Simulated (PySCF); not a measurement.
# How long does PBE0 take for C5H6F2O2?

C5H6F2O2 (SMILES FC(F)OC1=COCC1) has 15 atoms, and is taken here as neutral and with spin multiplicity 1. An NMR calculation at the PBE0/pcSseg-1 level (183 basis functions) finished in 34 s in PySCF, on 1 thread of an Arm Neoverse V2. Every run below took under a minute.

Neighbour distances: C–F 1.34 to 1.36 Å, C–O 1.35 to 1.43 Å, C–C 1.33 to 1.54 Å, C–H 1.07 to 1.11 Å. NMR calculations, computed with PySCF 2.14.0 (with in-house routines). Settings: density fitting. Hardware for each run: 1 thread of an Arm Neoverse V2.

| Method | Basis | Mean C shielding (ppm) | Mean H shielding (ppm) | HOMO–LUMO gap (eV) | Wall time | Notes |
| --- | --- | --- | --- | --- | --- | --- |
| KT3 | pcSseg-1 (183 functions) | 88.9 | 27.09 | 4.74 | 34 s |  |
| CAM-B3LYP | def2-SVP (156 functions) | 100.4 | 27.48 | 9.42 | 30 s |  |
| PBE0 | pcSseg-1 (183 functions) | 86.7 | 27.05 | 6.89 | 34 s | also field gradients and fields on a grid |

No ratio to KT3/pcSseg-1 is drawn for CAM-B3LYP/def2-SVP or PBE0/pcSseg-1, since the runs differ in settings.

Each time is the wall time of a single run on a host shared with other jobs, which makes it rough. The results hold for the settings shown, and need not be converged.
